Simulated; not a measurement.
# How long does CCSD(T) take for C2H9AlO2?

C2H9AlO2 (SMILES [CH3][Al-]([CH3])([OH])[OH2+]) has 14 atoms, and is taken here as neutral and with spin multiplicity 1. A run at the CCSD(T)/def2-TZVPP level (292 basis functions) took 4.3 min, on 4 threads of an Arm Neoverse V2. Every run below took under five minutes.

Neighbour distances: Al–O 1.75 to 2.02 Å, Al–C 1.96 Å, O–H 0.95 to 0.98 Å, C–H 1.09 to 1.10 Å. Single points, run with an electronic-structure code. Each run used 4 threads of an Arm Neoverse V2.

| Method | Basis | Energy (hartree) | Correlation energy (hartree) | HOMO–LUMO gap (eV) | Dipole (D) | Wall time | Notes |
| --- | --- | --- | --- | --- | --- | --- | --- |
| BLYP-D4 | def2-TZVPP (292 functions) | −474.65871 | – | 4.70 | – | 2.0 s |  |
| revPBE-D4 | def2-TZVPP (292 functions) | −474.60923 | – | 4.89 | – | 1.9 s |  |
| B97M-V | def2-TZVPP (292 functions) | −474.61625 | – | 5.43 | – | 9.0 s |  |
| r²SCAN-D4 | def2-TZVPP (292 functions) | −474.57077 | – | 5.81 | 2.43 | 4.7 s | also forces |
| BHLYP-D4 | def2-TZVPP (292 functions) | −474.60330 | – | 8.88 | – | 3.1 s |  |
| HSE06-D4 | def2-TZVPP (292 functions) | −474.32800 | – | 6.28 | – | 3.3 s |  |
| PBE0-D4 | def2-TZVPP (292 functions) | −474.34696 | – | 7.05 | – | 3.0 s |  |
| B2PLYP | def2-TZVPP (292 functions) | −474.42686 | – | – | – | 5.5 s | 9 frozen orbitals |
| MP2 | def2-QZVPP (568 functions) | −473.86729 | −1.02209 | – | – | 27 s | 9 frozen orbitals |
| RPA@PBE | def2-TZVPP (292 functions) | −474.31869 | −1.54497 | – | – | 6.5 s | 9 frozen orbitals |
| CCSD(T) | def2-TZVPP (292 functions) | −473.85419 | −1.02763 | – | – | 4.3 min | 9 frozen orbitals |

On like hardware and at like settings, B2PLYP/def2-TZVPP took about 2.7 times as long as BLYP-D4/def2-TZVPP, RPA@PBE/def2-TZVPP about 3.2 times and CCSD(T)/def2-TZVPP about 130 times. No ratio to BLYP-D4/def2-TZVPP is drawn for r²SCAN-D4/def2-TZVPP or MP2/def2-QZVPP, since the runs differ in settings.

The CCSD(T)/def2-TZVPP run was launched with `dft run in.yaml --threads 4 --pin off --events-out ev --progress --plain --max-ram 10444MiB`.

Each time is the wall time of a single run on a shared host, where other jobs can slow it. The program was a development build of December 2026, and later builds may differ in speed. Unless noted, its times include a search for a lower state from other starts. The results hold for the settings shown, and need not be converged.
